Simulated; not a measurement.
# The cost of calculations on CH4AlBSi

CH4AlBSi has 8 atoms, and is taken here as neutral and with spin multiplicity 1. A run at the r²SCAN-D4/def2-SVP level (84 basis functions) needed 1.5 s, on 2 threads of an Arm Neoverse V1. Every run below took under ten seconds.

Neighbour distances include: Al–Si 2.46 Å, Al–C 2.16 Å, B–Si 1.88 Å, Al–B 2.25 Å. Single points, computed with an electronic-structure code. Hardware for each run: 2 threads of an Arm Neoverse V1.
- r²SCAN-D4 (def2-SVP, 84 functions; no search from other starts): 1.5 s; energy −596.84834 hartree
- HF (STO-3G, 32 functions): 0.12 s; energy −588.52914 hartree

No ratio is drawn from the two times, since the runs differ in settings.

The r²SCAN-D4/def2-SVP run was launched with `dft run input.yaml --threads 2 --pin off --max-ram 4350MiB --events-out events.jsonl --progress --plain --runs-dir runs`.

Each time is the wall time of a single run on a host shared with other jobs, which makes it rough. The times of the program are those of a development build of December 2026. Unless noted, its times include a search for a lower state from other starts. Results belong to these settings; their convergence is not shown here.
